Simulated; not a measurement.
# Timings for C6H5Cl3Ge: PBE, PBE-QIDH and more

C6H5Cl3Ge has 15 atoms, and is taken here with a charge of +1 and with spin multiplicity 2. A run at the PBE-QIDH/def2-TZVP level (375 basis functions) needed 30 s, on one NVIDIA H100 GPU and 4 threads of an AMD EPYC 7R13 (Zen 3).

Neighbour distances: Ge–Cl 2.15 Å, Ge–C 1.92 Å, C–C 1.40 Å, C–H 1.09 Å. Single points, computed with an electronic-structure code. Settings: def2-TZVP (375 functions); unrestricted; no search from other starts. Each one ran with 4 threads of an Intel Xeon 6975P-C (Granite Rapids).

| Method | Energy (hartree) | Wall time | Notes |
| --- | --- | --- | --- |
| BLYP-D4 | −3689.17165 | 35 s | started from an earlier run |
| PBE-D4 | −3688.01845 | 31 s | started from an earlier run |
| PBE0-D4 | −3688.19259 | 87 s |  |

No ratio to PBE-D4 is drawn for PBE0-D4, since the runs differ in settings.

The starting geometry is the same as above. Geometry optimisation, computed with an electronic-structure code. Settings: def2-SVP (195 functions); unrestricted; no search from other starts. r²SCAN-D4 took 51 s on 4 threads of an Intel Xeon 6975P-C (Granite Rapids). Result: energy −3687.97421 hartree.

Another geometry was used too. Neighbour distances: Ge–Cl 2.14 Å, Ge–C 1.92 Å, C–C 1.39 Å, C–H 1.08 Å. Single point with forces, computed with an electronic-structure code. Settings: def2-TZVP (375 functions); unrestricted. PBE-QIDH (30 frozen orbitals) took 30 s on one NVIDIA H100 GPU and 4 threads of an AMD EPYC 7R13 (Zen 3). Result: energy −3687.54823 hartree.

The PBE-QIDH/def2-TZVP run was launched with `dft run in.yaml --threads 4 --pin off --events-out ev --progress --plain --max-ram 66560MiB --backend cuda --devices 0, --max-vram 37GiB`.

Times are wall-clock times, each measured once on a shared host, where other jobs can slow it. Other jobs may have used the GPU too. The program was a development build of December 2026, and later builds may differ in speed. Unless noted, its times include a search for a lower state from other starts. The results hold for the settings shown, and need not be converged.
